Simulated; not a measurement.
# What PBE and PBE0 cost for Mg3O3

Mg3O3 has 6 atoms, and is taken here with a charge of −1 and with spin multiplicity 2. A run at the PBE0-D4/def2-TZVPD level (225 basis functions) needed 9.0 s, on 4 threads of an Arm Neoverse V2, building on an earlier run. Every run below took under a minute.

Neighbour distances: Mg–Mg 2.56 to 2.81 Å, Mg–O 1.87 to 2.04 Å, O–O 1.54 Å. Single points, run with an electronic-structure code. Settings: def2-TZVPD (225 functions); unrestricted; no search from other starts; started from an earlier run. Hardware for each run: 4 threads of an Arm Neoverse V2.
- PBE-D4: 5.0 s; energy −825.53136 hartree
- r²SCAN-D4: 13 s; energy −825.94031 hartree
- PBE0-D4: 9.0 s; energy −825.55874 hartree

No ratio to PBE-D4 is drawn for r²SCAN-D4 or PBE0-D4, because of a start from an earlier run. The highest filled level lies above zero in at least one run, where the extra charge is then held only by the finite basis. ⟨S²⟩ of the unrestricted determinant reaches 0.96, against 0.75 for a pure spin state.

The PBE0-D4 run was launched with `dft run in.yaml --threads 4 --pin off --events-out ev --progress --plain --max-ram 3916MiB`.

Each time is the wall time of a single run on a shared host, where other jobs can slow it. The program was a development build of December 2026, and later builds may differ in speed. Results belong to these settings; their convergence is not shown here.
